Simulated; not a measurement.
# CaMg15O16 at 2 levels of theory: results, times and hardware

The system is a periodic cell of composition CaMg15O16. A run at the HSE06 level (128 atoms, 1×1×1 k mesh) took 31 s, on one NVIDIA GB200 GPU and 8 threads of an Arm Neoverse V2. Every run below took under a minute.

Cell: 128 atoms, space group P1, edges of 12.039 Å, angles of 60°, 9.64 Å³ per atom. Single points with forces, populations and analysis of states, computed with an electronic-structure code. Settings: a 1×1×1 k mesh; no spin polarisation. Hardware for each run: one NVIDIA GB200 GPU and 8 threads of an Arm Neoverse V2.
- r²SCAN (plane waves to 500 eV with PAW): 4.6 s; gap 5.45 eV, largest force 0.141 eV/Å
- HSE06 (plane waves to 420 eV with PAW): 31 s; gap 6.31 eV, largest force 0.117 eV/Å

No ratio is drawn from the two times, since the runs differ in settings.

The HSE06 run was launched with `dft run in.yaml --threads 8 --pin off --max-ram 118750MiB --runs-dir r --events-out ev --progress --plain --backend cuda --devices 0, --max-vram 170GiB`.

Times are wall-clock times, each measured once on a shared host, where other jobs can slow it. Other jobs may have used the GPU too. The times of the program are those of a development build of December 2026. Gaps are read on the k mesh, which can miss the band edges. Results belong to these settings; their convergence is not shown here.
